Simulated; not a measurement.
# CH6NSi at 6 levels of theory: results, times and hardware

CH6NSi (SMILES C[SiH2][NH-]) has 9 atoms, and is taken here with a charge of −1 and with spin multiplicity 1. A run at the CCSD(T)/def2-TZVPPD level (224 basis functions) finished in 75 s, on 2 threads of an Arm Neoverse V1. Every run below took under five minutes.

Neighbour distances include: Si–N 1.65 Å, Si–C 1.90 Å, Si–H 1.54 Å, N–H 1.01 Å. Single points, computed with an electronic-structure code. Settings: def2-TZVPPD (224 functions). Each run used 2 threads of an Arm Neoverse V1.

| Method | Energy (hartree) | Correlation energy (hartree) | HOMO–LUMO gap (eV) | Wall time | Notes |
| --- | --- | --- | --- | --- | --- |
| PBE-D4 | −385.75997 | – | – | 2.7 s |  |
| r²SCAN-D4 | −385.94992 | – | – | 4.6 s |  |
| B3LYP-D4 | −386.07508 | – | – | 4.0 s |  |
| PBE0-D4 | −385.79615 | – | 4.39 | 3.3 s |  |
| ωB97M-V | −385.95753 | – | – | 12 s |  |
| CCSD(T) | −385.39131 | −0.60592 | – | 75 s | 7 frozen orbitals |

With matching settings and hardware, r²SCAN-D4 took about 1.7 times as long as PBE-D4, ωB97M-V about 4.3 times and CCSD(T) about 28 times.

The CCSD(T) run was launched with `dft run in.yaml --threads 2 --pin off --events-out ev --progress --plain --max-ram 4352MiB`.

Times are wall-clock times, each measured once on a shared host, where other jobs can slow it. The program was a development build of December 2026, and later builds may differ in speed. Unless noted, its times include a search for a lower state from other starts. The results hold for the settings shown, and need not be converged.
